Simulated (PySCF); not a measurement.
How long does PBE0 take for P4SeSO?

P4SeSO has 7 atoms, and is taken here as neutral and with spin multiplicity 1. An NMR calculation at the PBE0/pcSseg-1 level (178 basis functions) needed 18 s in PySCF, on 1 thread of an AMD EPYC 9R45 (Zen 5).

Neighbour distances: P–Se 2.24 to 2.28 Å, P–S 2.11 to 2.13 Å, P–P 2.25 to 2.27 Å, P–O 1.66 to 1.68 Å. NMR calculations, run with PySCF 2.14.0 (with in-house routines). Settings: pcSseg-1 (178 functions); density fitting. Each run used 1 thread of an AMD EPYC 9R45 (Zen 5).

Method   HOMO–LUMO gap (eV)  Wall time  Notes
PBE0     4.97                18 s       also field gradients, a triplet excitation and fields on a grid
ωB97X-D  8.37                17 s

No ratio is drawn from the two times, since the runs differ in settings.

Each time is the wall time of a single run on a shared host, where other jobs can slow it. Results belong to these settings; their convergence is not shown here.
